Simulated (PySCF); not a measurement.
# What CAM-B3LYP and PBE0 cost for C7H13N

C7H13N (SMILES CC(C)=NC1CCC1) has 21 atoms, and is taken here as neutral and with spin multiplicity 1. An NMR calculation at the PBE0/pcSseg-1 level (201 basis functions) took 43 s in PySCF, on 1 thread of an AMD EPYC 7R43 (Zen 3). Every run below took under five minutes.

Neighbour distances: C–N 1.27 to 1.43 Å, C–C 1.50 to 1.55 Å, C–H 1.10 to 1.11 Å. TDDFT calculation with polarisability, run with PySCF 2.14.0 (with in-house routines). Settings: def2-SVPD (264 functions); density fitting; continuum solvent, chloroform. CAM-B3LYP (6 singlets) took 70 s on 1 thread of an AMD EPYC 7R43 (Zen 3). Result: lowest singlet excitation 5.15 eV, HOMO–LUMO gap 9.45 eV.

The geometry is the same as above. NMR calculation with field gradients, computed with PySCF 2.14.0 (with in-house routines). Settings: pcSseg-1 (201 functions); density fitting; continuum solvent, chloroform. PBE0 took 43 s on 1 thread of an AMD EPYC 7R43 (Zen 3). Result: mean C shielding 132.9 ppm, mean H shielding 29.19 ppm, HOMO–LUMO gap 7.01 eV.

Times are wall-clock times, each measured once on a shared host, where other jobs can slow it. Results belong to these settings; their convergence is not shown here.
